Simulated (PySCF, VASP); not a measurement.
# What G₀W₀@PBE0 cost for NaCl

The system is NaCl in a periodic box. A run at the G₀W₀@PBE0 level (2 atoms, 1×1×1 k mesh) finished in 4.1 s in PySCF, on 2 threads of an Intel Xeon Platinum 8488C (Sapphire Rapids), building on an earlier run.

Cell: 2 atoms, edges of 12.000, 10.000 and 11.000 Å, angles of 90°. Single points, computed with PySCF 2.14.0. Settings: Gaussian basis def2-svp (all-electron); a 1×1×1 k mesh; no spin polarisation; integrals read from an earlier run. Each run used 2 threads of an Intel Xeon Platinum 8488C (Sapphire Rapids).
- RPA@PBE (6 frozen bands; time includes a second solve with a finite-size correction): 5.6 s; correlation energy −3.007 eV/atom
- G₀W₀@PBE0 (6 frozen bands): 4.1 s; gap 7.28 eV

No cost ratio is given, because of a start from an earlier run. The 7.28 eV of G₀W₀@PBE0 is a quasiparticle gap; its starting point has 4.60 eV.

Cell: 2 atoms, edges of 12.000, 10.000 and 11.000 Å, angles of 90°. Its atoms' positions may differ from those above. Single point with forces, run with VASP 6.6.1. Settings: plane waves to 590 eV with PAW (Cl, Na_pv); a 1×1×1 k mesh; no spin polarisation. RPBE result: gap 2.88 eV, largest force 0.180 eV/Å.

The G₀W₀@PBE0 run was launched with `OMP_NUM_THREADS=2 python -u run.py > log`.

Times are wall-clock times, each measured once on a host shared with other jobs, which makes it rough. Gaps lie between the cell's highest filled and lowest empty level on the k mesh. The results hold for the settings shown, and need not be converged.
